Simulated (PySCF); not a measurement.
# The cost of calculations on C3DyN3S3

C3DyN3S3 has 10 atoms, and is taken here as neutral and with spin multiplicity 1. A run at the PBE0 level (171 basis functions) finished in 12 s in PySCF, on 4 threads of an Arm Neoverse V1, building on an earlier run. Every run below took under a minute.

Neighbour distances: Dy–N 2.19 Å, C–S 1.59 Å, C–N 1.22 Å. Single points with forces, run with PySCF 2.14.0. Settings: Dy lcecp-1-SVP with ECP55, N def2-SVP, C def2-SVP, S def2-SVP (171 functions); density fitting; 9 f electrons in the core, outside the multiplicity; started from an earlier run. Hardware for each run: 4 threads of an Arm Neoverse V1.
- BLYP: 9.7 s; energy −1509.75112 hartree, HOMO–LUMO gap 2.33 eV
- revPBE: 9.0 s; energy −1509.59020 hartree, HOMO–LUMO gap 2.61 eV
- PBE0: 12 s; energy −1509.07607 hartree, HOMO–LUMO gap 4.35 eV
- TPSSh: 17 s; energy −1509.88993 hartree, HOMO–LUMO gap 3.53 eV

No ratio to BLYP is drawn for PBE0 or TPSSh, because of a start from an earlier run.

The PBE0 run was launched with `OMP_NUM_THREADS=4 python run.py`.

Each time is the wall time of a single run on a host shared with other jobs, which makes it rough. Results belong to these settings; their convergence is not shown here.
